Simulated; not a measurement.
# How long does r²SCAN take for CH3BOSn?

CH3BOSn has 7 atoms, and is taken here as neutral and with spin multiplicity 1. A run at the r²SCAN-D4/def2-SVP level (83 basis functions) finished in 1.3 s, on 2 threads of an Arm Neoverse V1. Every run below took under ten seconds.

Neighbour distances include: Sn–C 2.22 Å, C–O 1.51 Å, B–O 1.31 Å, B–C 1.53 Å. Single points, computed with an electronic-structure code. Hardware for each run: 2 threads of an Arm Neoverse V1.

| Method | Basis | Energy (hartree) | Wall time | Notes |
| --- | --- | --- | --- | --- |
| r²SCAN-D4 | def2-SVP (83 functions) | −354.11741 | 1.3 s | no search from other starts; core potential |
| HF | STO-3G (45 functions) | −6100.59553 | 0.34 s |  |

No ratio is drawn from the two times, since the runs differ in settings.

The r²SCAN-D4/def2-SVP run was launched with `dft run input.yaml --threads 2 --pin off --max-ram 4350MiB --events-out events.jsonl --progress --plain --runs-dir runs`.

Times are wall-clock times, each measured once on a shared host, where other jobs can slow it. The times of the program are those of a development build of December 2026. Unless noted, its times include a search for a lower state from other starts. The results hold for the settings shown, and need not be converged.
